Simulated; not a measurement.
# The cost of calculations on Si3HF

Si3HF has 5 atoms, and is taken here as neutral and with spin multiplicity 1. A run at the CCSD(T)/def2-TZVP level (148 basis functions) needed 28 s, on 1 thread of an Arm Neoverse V1. Every run below took under a minute.

Neighbour distances: Si–Si 2.18 to 2.39 Å, Si–F 1.64 Å, Si–H 1.67 to 1.72 Å. Single points, run with an electronic-structure code. Hardware for each run: 1 thread of an Arm Neoverse V1.

| Method | Basis | Energy (hartree) | Correlation energy (hartree) | HOMO–LUMO gap (eV) | Dipole (D) | Wall time | Notes |
| --- | --- | --- | --- | --- | --- | --- | --- |
| PBE0 | def2-TZVPD (178 functions) | −968.47486 | – | 3.38 | 0.79 | 9.6 s | also forces |
| CCSD(T) | def2-TZVP (148 functions) | −967.43298 | −0.62635 | – | – | 28 s | 16 frozen orbitals |

No ratio is drawn from the two times, since the runs differ in settings.

The CCSD(T)/def2-TZVP run was launched with `dft run input.yaml --threads 1 --pin off --max-ram 2610MiB --events-out events.jsonl --progress --plain --runs-dir runs`.

Times are wall-clock times, each measured once on a host shared with other jobs, which makes it rough. The times of the program are those of a development build of December 2026. Unless noted, its times include a search for a lower state from other starts. The results hold for the settings shown, and need not be converged.
